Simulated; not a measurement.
# How long does HSE06 take for CaMg3O4?

The system is a periodic cell of composition CaMg3O4. A run at the HSE06 level (64 atoms, 1×1×1 k mesh) finished in 2.4 min, on 7 threads of an Arm Neoverse V2. Every run below took under five minutes.

Cell: 64 atoms, space group P1, edges of 8.752 Å, angles of 90°, 10.47 Å³ per atom. Single point with forces, populations and analysis of states, computed with an electronic-structure code. Settings: plane waves to 420 eV with PAW; a 1×1×1 k mesh; no spin polarisation. HSE06 took 2.4 min on 7 threads of an Arm Neoverse V2. Result: gap 6.03 eV, largest force 0.199 eV/Å.

Starting cell: 64 atoms, space group P1, edges of 8.705 Å, angles of 90°, 10.31 Å³ per atom. Relaxation of the atoms and part of the cell, run with an electronic-structure code. Further output: populations. Settings: plane waves to 420 eV with PAW; a 1×1×1 shifted k mesh; no spin polarisation; symmetry off. PBEsol took 55 s on 7 threads of an Arm Neoverse V2. Result: relaxed volume 10.47 Å³/atom, gap 5.25 eV.

The HSE06 run was launched with `dft run in.yaml --threads 7 --pin off --max-ram 26600MiB --runs-dir r --events-out ev --progress --plain`.

Each time is the wall time of a single run on a host shared with other jobs, which makes it rough. The times of the program are those of a development build of December 2026. Gaps are read on the k mesh, which can miss the band edges. The 1×1×1 mesh is coarse, and a denser one would cost more. Results belong to these settings; their convergence is not shown here.
